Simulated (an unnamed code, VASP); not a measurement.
# Timings for Al12: r²SCAN

The system is an interface cell of composition Al12. A relaxation of the atoms and part of the cell at the r²SCAN+rVV10 level (12 atoms, 24×24×4 k mesh) took 3.1 min in the unnamed code, on 4 threads of an Intel Xeon Platinum 8259CL (Cascade Lake).

Starting cell: 12 atoms, edges of 2.819, 2.819 and 27.617 Å, angles of 90°, 90° and 120°. Relaxation of the atoms and part of the cell, run with the unnamed code. Further output: fields on a grid. Settings: plane waves to 500 eV with PAW (an earlier set); a 24×24×4 k mesh; no spin polarisation. r²SCAN+rVV10 took 3.1 min on 4 threads of an Intel Xeon Platinum 8259CL (Cascade Lake). Result: no gap.

Another structure of this composition: 12 atoms, edges of 2.839, 2.839 and 27.721 Å, angles of 90°, 90° and 120°. Single point with forces and stress, run with VASP 6.6.1. Settings: plane waves to 520 eV with PAW (Al); a 21×21×4 k mesh; no spin polarisation; PBEsol. Result: no gap, largest force 0.017 eV/Å.

The r²SCAN+rVV10 run was launched with `dft run input.yaml --threads 4 --pin off --max-ram 10240MiB --backend cpu --events-out ev --progress --plain --runs-dir out`.

Times are wall-clock times, each measured once on a shared host, where other jobs can slow it. The unnamed code was a development build of December 2026, and later builds may differ in speed. Results belong to these settings; their convergence is not shown here.
